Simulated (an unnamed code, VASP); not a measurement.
# Al32SiAs31 at 2 levels of theory: results, times and hardware

The system is a supercell of composition Al32SiAs31 with a charge of −1 per cell. A run at the HSE06 level (64 atoms, 1×1×1 shifted k mesh) finished in 32 s in the unnamed code, on one NVIDIA GB300 GPU and 8 threads of an Arm Neoverse V2.

Cell: 64 atoms, edges of 11.348 Å, angles of 90°, 22.83 Å³ per atom. Single point with forces, populations and analysis of states, computed with the unnamed code. Settings: plane waves to 420 eV with PAW; a 1×1×1 shifted k mesh; no spin polarisation; symmetry off. HSE06 took 32 s on one NVIDIA GB300 GPU and 8 threads of an Arm Neoverse V2. Result: gap 2.53 eV, largest force 0.041 eV/Å.

The cell is the same as above. Single point with forces and stress, run with VASP 6.6.1. Settings: plane waves to 400 eV with PAW (Al, As, Si); a 1×1×1 shifted k mesh; no spin polarisation; symmetry off; PBEsol, with 1 MPI rank on an Intel Xeon Platinum 8259CL (Cascade Lake). Result: largest force 0.065 eV/Å.

The HSE06 run was launched with `dft run in.yaml --threads 8 --pin off --max-ram 118750MiB --runs-dir r --events-out ev --progress --plain --backend cuda --devices 0,`.

Times are wall-clock times, each measured once on a host shared with other jobs, which makes it rough. Other jobs may have used the GPU too. The times of the unnamed code are those of a development build of December 2026. Gaps lie between the cell's highest filled and lowest empty level on the k mesh. Results belong to these settings; their convergence is not shown here.
